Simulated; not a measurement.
# Al48AsO70 at 2 levels of theory: results, times and hardware

The system is a supercell of composition Al48AsO70. A run at the HSE06 level (119 atoms, 1×1×1 shifted k mesh) needed 44 s, on one NVIDIA GB200 GPU and 8 threads of an Arm Neoverse V2. Every run below took under a minute.

Cell: 119 atoms, edges of 9.548, 9.548 and 13.014 Å, angles of 90°, 90° and 120°, 8.63 Å³ per atom. Single point with forces, populations and analysis of states, run with an electronic-structure code. Settings: plane waves to 420 eV with PAW; a 1×1×1 shifted k mesh; spin-polarised; symmetry off. HSE06 took 44 s on one NVIDIA GB200 GPU and 8 threads of an Arm Neoverse V2. Result: gap 2.10 eV, largest force 0.296 eV/Å, net moment 1.00 μB.

Starting cell: 119 atoms, edges of 9.548, 9.548 and 13.014 Å, angles of 90°, 90° and 120°, 8.63 Å³ per atom. Its atoms' positions may differ from those above. Relaxation of the atoms, computed with an electronic-structure code. Further output: populations. Settings: plane waves to 420 eV with PAW; a 1×1×1 shifted k mesh; spin-polarised; symmetry off. PBEsol took 10 s on one NVIDIA GB200 GPU and 8 threads of an Arm Neoverse V2. Result: gap 0.98 eV, net moment 1.00 μB.

The HSE06 run was launched with `dft run in.yaml --threads 8 --pin off --max-ram 118750MiB --runs-dir r --events-out ev --progress --plain --backend cuda --devices 0, --max-vram 170GiB`.

Times are wall-clock times, each measured once on a host shared with other jobs, which makes it rough. Other jobs may have used the GPU too. The times of the program are those of a development build of December 2026. With spin, its times can include a search for a lower state. Gaps lie between the cell's highest filled and lowest empty level on the k mesh. The 1×1×1 mesh is coarse, and a denser one would cost more. Results belong to these settings; their convergence is not shown here.
